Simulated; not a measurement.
# The cost of calculations on Al32P31H

The system is a supercell of composition Al32P31H with a charge of +1 per cell. A run at the HSE06 level (64 atoms, 1×1×1 shifted k mesh) needed 20 s, on one NVIDIA GB200 GPU and 8 threads of an Arm Neoverse V2. Every run below took under five minutes.

Cell: 64 atoms, edges of 10.940 Å, angles of 90°, 20.46 Å³ per atom. Single points with forces, populations and analysis of states, computed with an electronic-structure code. Settings: plane waves to 420 eV with PAW; a 1×1×1 shifted k mesh; spin-polarised; symmetry off.

| Method | Gap (eV) | Largest force (eV/Å) | Net moment (μB) | Wall time | Hardware |
| --- | --- | --- | --- | --- | --- |
| LDA | 0.27 | 0.111 | 1.00 | 5.9 s | 1 × NVIDIA H100 + 2 threads, AMD EPYC 7R13 (Zen 3) |
| PBE | 0.49 | 0.123 | 1.00 | 9.4 s | 1 × NVIDIA H100 + 2 threads, AMD EPYC 7R13 (Zen 3) |
| HSE06 | – | 0.268 | – | 20 s | 1 × NVIDIA GB200 + 8 threads, Arm Neoverse V2 |
| PBE0 | – | 0.278 | – | 61 s | 1 × NVIDIA H100 + 2 threads, AMD EPYC 7R13 (Zen 3) |

No ratio to PBE is drawn for HSE06 or PBE0, because of different hardware or searches for a lower state. At one k point in this cell, the results of HSE06 and PBE0 may be off.

The HSE06 run was launched with `dft run in.yaml --threads 8 --pin off --max-ram 118750MiB --runs-dir r --events-out ev --progress --plain --backend cuda --devices 0, --max-vram 170GiB`.

Times are wall-clock times, each measured once on a host shared with other jobs, which makes it rough. Other jobs may have used the GPU too. The program was a development build of December 2026, and later builds may differ in speed. With spin, its times can include a search for a lower state. Gaps lie between the cell's highest filled and lowest empty level on the k mesh. The results hold for the settings shown, and need not be converged.
